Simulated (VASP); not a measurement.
# The cost of calculations on ThIr2

The system is a crystal of composition ThIr2. A run at the r²SCAN level (3 atoms, 12×12×12 k mesh) needed 33 min in VASP, with 1 MPI rank on an Intel Xeon.

Cell: 3 atoms, space group I4/mmm, edges of 5.066 Å, angles of 137.1°, 137.1° and 62.4°, 19.88 Å³ per atom. Single points with forces and stress, computed with VASP 6.6.1. Settings: a 12×12×12 k mesh; no spin polarisation. Each one ran with 1 MPI rank on an Intel Xeon.
- PBE (plane waves to 500 eV with PAW (Ir, Th)): 3.4 min; no gap, pressure 0.4 GPa, largest force 0.021 eV/Å
- PBEsol (plane waves to 500 eV with PAW (Ir, Th)): 3.9 min; no gap, pressure −6.3 GPa, largest force 0.028 eV/Å
- r²SCAN (plane waves to 800 eV with PAW (Ir, Th)): 33 min; no gap, pressure −1.5 GPa, largest force 0.063 eV/Å

No ratio to PBE is drawn for r²SCAN, since the runs differ in settings. The time of r²SCAN includes a first step with PBE, which took 7.4 min.

Each step of the r²SCAN run was launched with `mpirun -np 1 vasp_std > vasp.out`.

Each time is the wall time of a single run on a shared host, where other jobs can slow it. Results belong to these settings; their convergence is not shown here.
